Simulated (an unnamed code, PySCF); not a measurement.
# C4H4F2 at 14 levels of theory: results, times and hardware

C4H4F2 (SMILES FC1=CCC1F) has 10 atoms, and is taken here as neutral and with spin multiplicity 1. A run at the CCSD(T)/def2-TZVPP level (242 basis functions) finished in 2.6 min in the unnamed code, on 4 threads of an Arm Neoverse V2.

Neighbour distances: C–F 1.32 to 1.37 Å, C–C 1.33 to 1.55 Å, C–H 1.08 to 1.09 Å. Single points, computed with the unnamed code. Hardware for each run: 4 threads of an Arm Neoverse V2.

| Method | Basis | Energy (hartree) | Correlation energy (hartree) | HOMO–LUMO gap (eV) | Dipole (D) | Wall time | Notes |
| --- | --- | --- | --- | --- | --- | --- | --- |
| BLYP-D4 | def2-TZVPP (242 functions) | −354.52927 | – | 5.29 | – | 1.8 s |  |
| revPBE-D4 | def2-TZVPP (242 functions) | −354.51286 | – | 5.35 | – | 1.8 s |  |
| B97M-V | def2-TZVPP (242 functions) | −354.53200 | – | 5.89 | – | 7.5 s |  |
| r²SCAN-D4 | def2-TZVPP (242 functions) | −354.42376 | – | 5.78 | 2.21 | 3.9 s | also forces |
| HF | STO-3G (34 functions) | −347.95374 | – | – | 1.44 | 0.35 s | also forces |
| HSE06-D4 | def2-TZVPP (242 functions) | −354.21221 | – | 6.79 | – | 2.4 s |  |
| PBE0-D4 | def2-TZVPP (242 functions) | −354.22935 | – | 7.58 | – | 2.1 s |  |
| r²SCANh-D4 | def2-TZVPP (242 functions) | −354.40586 | – | 6.62 | – | 4.0 s |  |
| B2PLYP | def2-TZVPP (242 functions) | −354.35100 | – | – | – | 4.5 s | 6 frozen orbitals |
| MP2 | def2-QZVPP (462 functions) | −353.99021 | −1.22123 | – | – | 19 s | 6 frozen orbitals |
| RPA@PBE | def2-TZVPP (242 functions) | −354.44976 | −1.76237 | – | – | 4.8 s | 6 frozen orbitals |
| CCSD(T) | def2-TZVPP (242 functions) | −353.95617 | −1.20251 | – | – | 2.6 min | 6 frozen orbitals |

With matching settings and hardware, B2PLYP/def2-TZVPP took about 2.5 times as long as BLYP-D4/def2-TZVPP, RPA@PBE/def2-TZVPP about 2.7 times and CCSD(T)/def2-TZVPP about 91 times. No ratio to BLYP-D4/def2-TZVPP is drawn for r²SCAN-D4/def2-TZVPP or MP2/def2-QZVPP, since the runs differ in settings.

Another geometry was used too. Neighbour distances: C–F 1.31 to 1.36 Å, C–C 1.34 to 1.55 Å, C–H 1.09 to 1.10 Å. NMR calculations, run with PySCF 2.14.0 (with in-house routines). Settings: density fitting. Each run used 1 thread of an Intel Xeon at 2.5 GHz.

| Method | Basis | Mean C shielding (ppm) | Mean H shielding (ppm) | HOMO–LUMO gap (eV) | Notes |
| --- | --- | --- | --- | --- | --- |
| KT3 | pcSseg-2 (272 functions) | 85.0 | 27.56 | 5.32 |  |
| PBE0 | pcSseg-1 (122 functions) | 85.1 | 27.25 | 7.59 | continuum solvent, methanol |

The CCSD(T)/def2-TZVPP run was launched with `dft run in.yaml --threads 4 --pin off --events-out ev --progress --plain --max-ram 10444MiB`.

Each time is the wall time of a single run on a shared host, where other jobs can slow it. The times of the unnamed code are those of a development build of December 2026. Unless noted, its times include a search for a lower state from other starts. The results hold for the settings shown, and need not be converged.
